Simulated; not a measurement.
How long does PBE0 take for C2H6ClNOSi2?

C2H6ClNOSi2 has 13 atoms, and is taken here as neutral and with spin multiplicity 1. A geometry optimisation at the PBE0-D4/def2-SVP level (140 basis functions) finished in 63 s, on 2 threads of an Intel Xeon 6975P-C (Granite Rapids). Every run below took under five minutes.

Neighbour distances at the start include: Si–Cl 2.08 Å, Si–Si 2.75 Å, Si–O 1.72 Å, Si–N 1.68 to 1.72 Å. Geometry optimisations, computed with an electronic-structure code.

Method   Basis                     Energy (hartree)  Dipole (D)  Wall time  Hardware
B3LYP    STO-3G (53 functions)     −1234.55445       2.87        93 s       1 thread, Arm Neoverse V2
PBE0-D4  def2-SVP (140 functions)  −1247.93449       1.59        63 s       2 threads, Intel Xeon 6975P-C (Granite Rapids)

No cost ratio is given, since the runs differ in hardware and settings.

The PBE0-D4/def2-SVP run was launched with:
    dft run input.yaml --threads 2 --pin off --max-ram 3072MiB --backend cpu --events-out ev --progress --plain --runs-dir out

Each time is the wall time of a single run on a host shared with other jobs, which makes it rough. The program was a development build of December 2026, and later builds may differ in speed. Unless noted, its times include a search for a lower state from other starts. The results hold for the settings shown, and need not be converged.
